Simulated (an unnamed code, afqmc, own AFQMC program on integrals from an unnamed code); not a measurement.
# The cost of calculations on TiOF

TiOF has 3 atoms, and is taken here as neutral and with spin multiplicity 4, which need not be its ground state.

Neighbour distances: Ti–F 1.77 Å, Ti–O 1.87 Å. Single points, computed with the unnamed code. Settings: unrestricted.

| Method | Basis | Energy (hartree) | Correlation energy (hartree) | Wall time | Hardware | Notes |
| --- | --- | --- | --- | --- | --- | --- |
| PBE | def2-TZVP (107 functions) | −1024.19735 | – | 36 s | 1 thread, AMD EPYC 7R13 (Zen 3) |  |
| r²SCAN | def2-TZVP (107 functions) | −1024.48781 | – | 63 s | 1 thread, AMD EPYC 7R13 (Zen 3) |  |
| B3LYP | def2-TZVP (107 functions) | −1024.60833 | – | 28 s | 1 thread, AMD EPYC 7R13 (Zen 3) |  |
| PBE0 | def2-TZVP (107 functions) | −1024.21269 | – | 29 s | 1 thread, AMD EPYC 7R13 (Zen 3) |  |
| ωB97M-V | def2-TZVP (107 functions) | −1024.48493 | – | 2.2 min | 1 thread, AMD EPYC 7R13 (Zen 3) |  |
| B2PLYP | def2-TZVP (107 functions) | −1024.23837 | – | 52 s | 1 thread, AMD EPYC 7R13 (Zen 3) | 11 frozen orbitals |
| CCSD(T) | def2-TZVPP (126 functions) | −1023.40151 | −0.54701 | 17 s | 1 × NVIDIA H100 + 1 thread, AMD EPYC 7R13 (Zen 3) | 11 frozen orbitals |
| CCSD(T) | def2-QZVPP (207 functions) | −1023.46958 | −0.59115 | 37 s | 1 × NVIDIA H100 + 1 thread, AMD EPYC 7R13 (Zen 3) | 11 frozen orbitals |

No ratio to PBE/def2-TZVP is drawn for the higher levels, because of different hardware or settings or searches for a lower state.

The geometry is the same as above. Single point, computed with afqmc (an in-house AFQMC program). Settings: def2-TZVP (107 functions); unrestricted; 17 correlated electrons; integrals made beforehand. AFQMC/CISD (phaseless, with the CISD trial state; statistical error 0.19 millihartree) result: energy −1023.39047 hartree.

Another geometry was used too. Neighbour distances: Ti–F 1.81 Å, Ti–O 2.57 Å. Single points, computed with the unnamed code. Settings: def2-SVP (59 functions); unrestricted. Each one ran with 1 thread of an AMD EPYC 7R13 (Zen 3).

| Method | Energy (hartree) | Correlation energy (hartree) | Wall time | Notes |
| --- | --- | --- | --- | --- |
| PBE | −1023.79039 | – | 19 s |  |
| HF | −1022.46850 | – | 19 s |  |
| RPA@PBE | −1023.04421 | −0.67899 | 18 s | 11 frozen orbitals |

No ratio to PBE is drawn for RPA@PBE, because of searches for a lower state.

Neighbour distances at the start: Ti–F 1.72 Å, Ti–O 1.60 Å. Geometry optimisation, run with the unnamed code. Settings: def2-SVP (59 functions); unrestricted. PBE0 took 11 s on one NVIDIA H100 GPU and 1 thread of an AMD EPYC 7R13 (Zen 3). Result: energy −1023.88005 hartree, dipole 2.08 D.

The AFQMC/CISD/def2-TZVP run was launched with `afqmc ham --method phaseless --trial cisd --walkers 1800 --populations 20 --least-time 60 --time-step 0.005 --steps-per-block 50 --equilibration-blocks 40 --max-blocks 4000 --target-error 0.00024 --factor-cut 1e-05 --start spin_pure --seed 2185 --release-times 0.24,0.6,1.2,1.8,2.6 --release-step 0.04 --release-every 4 --taylor-order 6`.

Times are wall-clock times, each measured once on a host shared with other jobs, which makes it rough. Other jobs may have used the GPU too. The times of the unnamed code are those of a development build of December 2026. Unless noted, its times include a search for a lower state from other starts. The results hold for the settings shown, and need not be converged.
